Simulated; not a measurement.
# The cost of calculations on CHClGaSi

CHClGaSi (SMILES [SiH][C]1[Cl]->[Ga]1) has 5 atoms, and is taken here as neutral and with spin multiplicity 2. A run at the r²SCAN-D4/def2-SVP level (87 basis functions) needed 3.6 s, on 1 thread of an Intel Xeon 6975P-C (Granite Rapids).

Neighbour distances include: Ga–Cl 2.47 Å, Ga–C 2.13 Å, C–Cl 1.83 Å, Si–C 1.79 Å. Single points, run with an electronic-structure code. Settings: unrestricted. Each one ran with 1 thread of an Intel Xeon 6975P-C (Granite Rapids).

| Method | Basis | Energy (hartree) | Wall time | Notes |
| --- | --- | --- | --- | --- |
| r²SCAN-D4 | def2-SVP (87 functions) | −2712.53956 | 3.6 s | no search from other starts |
| HF | STO-3G (42 functions) | −2679.03353 | 6.6 s |  |

No ratio is drawn from the two times, since the runs differ in settings. ⟨S²⟩ of the unrestricted determinant reaches 1.99, against 0.75 for a pure spin state.

The r²SCAN-D4/def2-SVP run was launched with `dft run input.yaml --threads 1 --pin off --max-ram 2610MiB --events-out events.jsonl --progress --plain --runs-dir runs`.

Times are wall-clock times, each measured once on a host shared with other jobs, which makes it rough. The program was a development build of December 2026, and later builds may differ in speed. Unless noted, its times include a search for a lower state from other starts. The results hold for the settings shown, and need not be converged.
